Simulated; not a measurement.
# How long does r²SCAN take for W3MoSe8?

The system is a crystal of composition W3MoSe8. A run at the r²SCAN level (12 atoms, 6×6×4 k mesh) took 4.9 min, on 4 threads of an Intel Xeon at 2.5 GHz (Skylake/Cascade Lake). Every run below took under ten minutes.

Cell: 12 atoms, space group P-6m2, edges of 6.643, 6.643 and 8.158 Å, angles of 90°, 90° and 120°, 25.98 Å³ per atom. Single points with forces and stress, run with an electronic-structure code. Settings: no spin polarisation. Hardware for each run: 4 threads of an Intel Xeon at 2.5 GHz (Skylake/Cascade Lake).
- PBE (plane waves to 420 eV with PAW; 3×3×2 mesh): 9.1 s; gap 1.45 eV, pressure 0.0 GPa, largest force 0.006 eV/Å
- r²SCAN (plane waves to 500 eV with PAW; 6×6×4 mesh; also bands on a path, DOS, populations and fields on a grid): 4.9 min; gap 1.57 eV, pressure −1.5 GPa, largest force 0.333 eV/Å

No ratio is drawn from the two times, since the runs differ in settings.

The r²SCAN run was launched with `dft run input.yaml --threads 4 --pin off --max-ram 8192MiB --backend cpu --events-out ev --progress --plain --runs-dir out`.

Times are wall-clock times, each measured once on a host shared with other jobs, which makes it rough. The program was a development build of December 2026, and later builds may differ in speed. Gaps are read on the k mesh, which can miss the band edges. The results hold for the settings shown, and need not be converged.
